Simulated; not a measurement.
# The cost of calculations on C7B2

C7B2 has 9 atoms, and is taken here as neutral and with spin multiplicity 1. A run at the CCSD(T)/def2-SVP level (126 basis functions) finished in 11 s, on 4 threads of an Intel Xeon 6975P-C (Granite Rapids), building on an earlier run.

Neighbour distances: C–C 1.24 to 1.36 Å, B–C 1.37 to 1.73 Å. Single points, run with an electronic-structure code. Settings: no search from other starts; started from an earlier run. Each run used 4 threads of an Intel Xeon 6975P-C (Granite Rapids).
- PBE-D4 (def2-TZVP, 279 functions; also forces): 2.0 s; energy −315.80666 hartree, HOMO–LUMO gap 1.27 eV, dipole 3.15 D
- r²SCAN-D4 (def2-TZVP, 279 functions): 3.3 s; energy −316.01324 hartree, HOMO–LUMO gap 1.44 eV
- BHLYP-D4 (def2-TZVP, 279 functions): 3.6 s; energy −315.99270 hartree, HOMO–LUMO gap 4.58 eV
- PBE0-D4 (def2-TZVP, 279 functions): 3.4 s; energy −315.79452 hartree, HOMO–LUMO gap 2.91 eV
- PBE-QIDH (def2-TZVP, 279 functions; 9 frozen orbitals): 5.5 s; energy −315.71487 hartree
- CCSD(T) (def2-SVP, 126 functions; 9 frozen orbitals): 11 s; energy −314.91290 hartree, correlation energy −1.11862 hartree

No ratio to PBE-D4/def2-TZVP is drawn for the higher levels, since the runs differ in settings.

The CCSD(T)/def2-SVP run was launched with `dft run in.yaml --threads 4 --pin off --events-out ev --progress --plain --max-ram 4787MiB`.

Times are wall-clock times, each measured once on a host shared with other jobs, which makes it rough. The times of the program are those of a development build of December 2026. The results hold for the settings shown, and need not be converged.
